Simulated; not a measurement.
# The cost of calculations on Ba5O5

Ba5O5 has 10 atoms, and is taken here as neutral and with spin multiplicity 1. A run at the RPA@PBE/def2-TZVP level (355 basis functions) needed 36 s, on 4 threads of an Arm Neoverse V1, building on an earlier run. Every run below took under a minute.

Neighbour distances: Ba–Ba 3.67 to 4.49 Å, Ba–O 2.16 to 2.87 Å. Single points, computed with an electronic-structure code. Settings: def2-TZVP (355 functions); no search from other starts; core potential; started from an earlier run. Hardware for each run: 4 threads of an Arm Neoverse V1.

| Method | Energy (hartree) | Correlation energy (hartree) | HOMO–LUMO gap (eV) | Dipole (D) | Wall time | Notes |
| --- | --- | --- | --- | --- | --- | --- |
| BLYP-D4 | −504.15872 | – | 1.65 | – | 15 s |  |
| PBE-D4 | −504.02287 | – | 1.76 | – | 14 s |  |
| r²SCAN-D4 | −504.16524 | – | 2.19 | – | 25 s |  |
| B3LYP-D4 | −504.33977 | – | 2.92 | 5.86 | 30 s | also forces |
| LC-ωPBE | −504.14194 | – | 6.64 | – | 15 s |  |
| PBE0-D4 | −503.86251 | – | 3.33 | – | 24 s |  |
| MP2 | −502.63933 | −2.21066 | – | – | 19 s | 5 frozen orbitals |
| RPA@PBE | −503.55466 | −3.27959 | – | – | 36 s | 5 frozen orbitals |

No ratio to PBE-D4 is drawn for the higher levels, because of different settings or a start from an earlier run.

The RPA@PBE run was launched with `dft run in.yaml --threads 4 --pin off --events-out ev --progress --plain --max-ram 4787MiB`.

Times are wall-clock times, each measured once on a host shared with other jobs, which makes it rough. The times of the program are those of a development build of December 2026. The results hold for the settings shown, and need not be converged.
